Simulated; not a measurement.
# GeSiH4OCl at 2 levels of theory: results, times and hardware

GeSiH4OCl (SMILES O[SiH2][GeH][Cl]) has 8 atoms, and is taken here as neutral and with spin multiplicity 2. A run at the r²SCAN-D4/def2-SVP level (102 basis functions) finished in 2.3 s, on 2 threads of an Intel Xeon 6975P-C (Granite Rapids). Every run below took under ten seconds.

Neighbour distances include: Ge–Cl 2.19 Å, Ge–Si 2.48 Å, Si–O 1.62 Å, Ge–H 1.62 Å. Single points, computed with an electronic-structure code. Settings: unrestricted. Each run used 2 threads of an Intel Xeon 6975P-C (Granite Rapids).

| Method | Basis | Energy (hartree) | Wall time | Notes |
| --- | --- | --- | --- | --- |
| r²SCAN-D4 | def2-SVP (102 functions) | −2903.71041 | 2.3 s | no search from other starts |
| HF | STO-3G (45 functions) | −2868.13128 | 0.28 s |  |

No ratio is drawn from the two times, since the runs differ in settings.

The r²SCAN-D4/def2-SVP run was launched with `dft run input.yaml --threads 2 --pin off --max-ram 4350MiB --events-out events.jsonl --progress --plain --runs-dir runs`.

Times are wall-clock times, each measured once on a host shared with other jobs, which makes it rough. The program was a development build of December 2026, and later builds may differ in speed. Unless noted, its times include a search for a lower state from other starts. The results hold for the settings shown, and need not be converged.
